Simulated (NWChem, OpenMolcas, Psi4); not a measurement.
# Timings for CH2F2O: PBE, CCSD(T) and more

CH2F2O (SMILES OC(F)F) has 6 atoms, and is taken here as neutral and with spin multiplicity 1. A run at the CCSD(T)/6-311+G** level (100 basis functions) finished in 39 s in Psi4, on 1 thread of an Intel Xeon 6975P-C (Granite Rapids).

Neighbour distances: C–F 1.36 Å, C–O 1.35 Å, O–H 0.97 Å, C–H 1.09 Å. Single points, computed with Psi4 1.11.

| Method | Basis | Energy (hartree) | Correlation energy (hartree) | HOMO–LUMO gap (eV) | Dipole (D) | Wall time | Hardware | Notes |
| --- | --- | --- | --- | --- | --- | --- | --- | --- |
| PBE | 6-31G* (60 functions) | −313.89027 | – | 8.81 | 0.72 | 9.0 s | 1 thread, Intel Xeon 6975P-C (Granite Rapids) |  |
| B3LYP | cc-pVDZ (66 functions) | −314.23469 | – | 10.70 | 0.79 | 15 s | 1 thread, AMD EPYC 7B13 (Zen 3) | also forces |
| PBE0 | cc-pVDZ (66 functions) | −313.92886 | – | 11.53 | 0.80 | 15 s | 1 thread, AMD EPYC 7B13 (Zen 3) | also forces |
| ωB97M-V | 6-311+G** (100 functions) | −314.24404 | – | 13.88 | 0.78 | 2.3 min | 1 thread, Intel Xeon Platinum 8259CL (Cascade Lake) |  |
| B2PLYP | 6-311+G** (100 functions) | −314.09708 | – | – | – | 18 s | 1 thread, Intel Xeon Platinum 8259CL (Cascade Lake) | 4 frozen orbitals; density fitting for correlation |
| MP2 | pcseg-2 (148 functions) | −313.79031 | −0.88233 | – | – | 29 s | 1 thread, AMD EPYC 7B13 (Zen 3) | 4 frozen orbitals |
| CISD | 3-21G (40 functions) | −311.48562 | −0.41270 | – | – | 2.7 s | 1 thread, Intel Xeon Platinum 8488C (Sapphire Rapids) | no frozen orbitals |
| CCSD(T) | 6-311+G** (100 functions) | −313.66627 | −0.78947 | – | – | 39 s | 1 thread, Intel Xeon 6975P-C (Granite Rapids) | 4 frozen orbitals |

No ratio to PBE/6-31G* is drawn for the higher levels, since the runs differ in hardware or settings.

The geometry is the same as above. Single points, computed with NWChem 7.3.0.

| Method | Basis | Energy (hartree) | Correlation energy (hartree) | HOMO–LUMO gap (eV) | Dipole (D) | Hardware | Notes |
| --- | --- | --- | --- | --- | --- | --- | --- |
| revPBE-D3(BJ) | 3-21G (40 functions) | −312.38236 | – | – | – | 1 thread, Intel Xeon Platinum 8488C (Sapphire Rapids) |  |
| HF | 3-21G (40 functions) | −311.07292 | – | 21.59 | 0.71 | 1 thread, AMD EPYC 9R45 (Zen 5) | also forces |
| B3LYP | 6-31G* (60 functions) | −314.20434 | – | 11.13 | 0.71 | 1 thread, AMD EPYC 9R45 (Zen 5) | also forces |
| MP2 | 6-31G* (60 functions) | −313.41029 | −0.63903 | – | – | 1 thread, Intel Xeon Platinum 8488C (Sapphire Rapids) | 4 frozen orbitals |

No ratio to revPBE-D3(BJ)/3-21G is drawn for B3LYP/6-31G* or MP2/6-31G*, since the runs differ in hardware or settings.

The geometry is the same as above. Single points, computed with OpenMolcas 26.06. Each one ran with 1 thread of an Arm Neoverse V2.

| Method | Basis | Energy (hartree) | Correlation energy (hartree) | HOMO–LUMO gap (eV) | Dipole (D) | Notes |
| --- | --- | --- | --- | --- | --- | --- |
| BP86 | def2-SVP (66 functions) | −313.98239 | – | 8.83 | 0.78 | also forces |
| HF | def2-SVP (66 functions) | −312.53408 | – | 19.94 | 0.83 | also forces |
| PBE0 | def2-SVP (66 functions) | −313.67338 | – | 11.64 | 0.79 | also forces |
| MP2 | pcseg-2 (148 functions) | −313.79031 | −0.88233 | – | – | 4 frozen orbitals |

With matching settings and hardware, PBE0/def2-SVP took about as long as BP86/def2-SVP. No ratio to BP86/def2-SVP is drawn for MP2/pcseg-2, since the runs differ in settings.

The CCSD(T)/6-311+G** run was launched with `psi4 --qcschema input.json -n 1 --memory 1600MB`.

Each time is the wall time of a single run on a host shared with other jobs, which makes it rough. Results belong to these settings; their convergence is not shown here.
